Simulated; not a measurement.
# What r²SCAN and CCSD(T) cost for C6H12N

C6H12N (SMILES CC#[N+]CCCC) has 19 atoms, and is taken here with a charge of +1 and with spin multiplicity 1. A run at the CCSD(T)/def2-SVP level (158 basis functions) finished in 51 s, on 4 threads of an Arm Neoverse V1.

Neighbour distances: C–N 1.15 to 1.44 Å, C–C 1.45 to 1.53 Å, C–H 1.10 to 1.11 Å. Single points, computed with an electronic-structure code. Hardware for each run: 4 threads of an Arm Neoverse V1.
- MP2 (def2-TZVPP, 385 functions; 7 frozen orbitals): 12 s; energy −289.71124 hartree, correlation energy −1.19895 hartree
- CCSD(T) (def2-SVP, 158 functions; 7 frozen orbitals): 51 s; energy −289.29492 hartree, correlation energy −1.10032 hartree

No ratio is drawn from the two times, since the runs differ in settings.

Another geometry was used too. Neighbour distances: C–N 1.15 to 1.38 Å, C–C 1.40 to 1.54 Å, C–H 1.09 Å. Single point, run with an electronic-structure code. Settings: def2-SVP (158 functions); no search from other starts. r²SCAN-D4 took 2.2 s on 4 threads of an Arm Neoverse V1. Result: energy −289.94769 hartree.

The CCSD(T)/def2-SVP run was launched with `dft run input.yaml --threads 4 --pin off --max-ram 7830MiB --events-out events.jsonl --progress --plain --runs-dir runs`.

Each time is the wall time of a single run on a host shared with other jobs, which makes it rough. The times of the program are those of a development build of December 2026. Unless noted, its times include a search for a lower state from other starts. The results hold for the settings shown, and need not be converged.
